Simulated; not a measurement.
# What r²SCAN and CCSD(T) cost for C2H7FOSi3

C2H7FOSi3 (SMILES O=C1[SiH2][SiH2]C[SiH]1F) has 14 atoms, and is taken here as neutral and with spin multiplicity 1. A run at the CCSD(T)/def2-SVP level (145 basis functions) took 26 s, on 4 threads of an Arm Neoverse V1. Every run below took under a minute.

Neighbour distances include: Si–Si 2.36 Å, Si–F 1.64 Å, Si–C 1.87 to 1.98 Å, C–O 1.21 Å. Single points, run with an electronic-structure code. Each run used 4 threads of an Arm Neoverse V1.
- MP2 (def2-TZVPP, 348 functions; 19 frozen orbitals): 11 s; energy −1122.25624 hartree, correlation energy −1.15682 hartree
- CCSD(T) (def2-SVP, 145 functions; 19 frozen orbitals): 26 s; energy −1121.48932 hartree, correlation energy −1.01057 hartree

No ratio is drawn from the two times, since the runs differ in settings.

Another geometry was used too. Neighbour distances include: Si–Si 2.32 Å, Si–F 1.62 Å, Si–C 1.89 to 1.95 Å, C–O 1.21 Å. Single point, run with an electronic-structure code. Settings: def2-SVP (145 functions); no search from other starts. r²SCAN-D4 took 2.3 s on 4 threads of an Arm Neoverse V1. Result: energy −1123.33781 hartree.

The CCSD(T)/def2-SVP run was launched with `dft run input.yaml --threads 4 --pin off --max-ram 7830MiB --events-out events.jsonl --progress --plain --runs-dir runs`.

Each time is the wall time of a single run on a host shared with other jobs, which makes it rough. The program was a development build of December 2026, and later builds may differ in speed. Unless noted, its times include a search for a lower state from other starts. The results hold for the settings shown, and need not be converged.
